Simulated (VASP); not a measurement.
# What PBE and r²SCAN cost for RbHSeO4

The system is a periodic cell of composition RbHSeO4. A run at the r²SCAN level (28 atoms, 5×3×2 k mesh) finished in 30 min in VASP, with 1 MPI rank on an Intel Xeon Platinum 8488C (Sapphire Rapids).

Cell: 28 atoms, space group P2_12_12_1, edges of 4.569, 7.477 and 12.853 Å, angles of 90°, 15.68 Å³ per atom. Single points with forces, stress and field gradients, run with VASP 6.6.1. Settings: plane waves to 520 eV with PAW (H, O, Rb_sv, Se); a 5×3×2 k mesh; no spin polarisation.

| Method | Gap (eV) | Pressure (GPa) | Largest force (eV/Å) | Wall time | Hardware | Notes |
| --- | --- | --- | --- | --- | --- | --- |
| PBE | 3.99 | 4.3 | 0.751 | 6.3 min | 1 × NVIDIA H100 + 1 MPI rank, AMD EPYC 7R13 (Zen 3) | symmetry off |
| r²SCAN | 4.60 | 0.2 | 0.092 | 30 min | 1 MPI rank, Intel Xeon Platinum 8488C (Sapphire Rapids) |  |

No ratio is drawn from the two times, since the runs differ in hardware and settings. The gap is 0.61 eV wider with r²SCAN than with PBE. The time of r²SCAN includes a first step with PBE, which took 7.5 min.

Each step of the r²SCAN run was launched with `mpirun -np 1 vasp_std > vasp.out`.

Times are wall-clock times, each measured once on a host shared with other jobs, which makes it rough. Other jobs may have used the GPU too. Gaps are read on the k mesh, which can miss the band edges. Results belong to these settings; their convergence is not shown here.
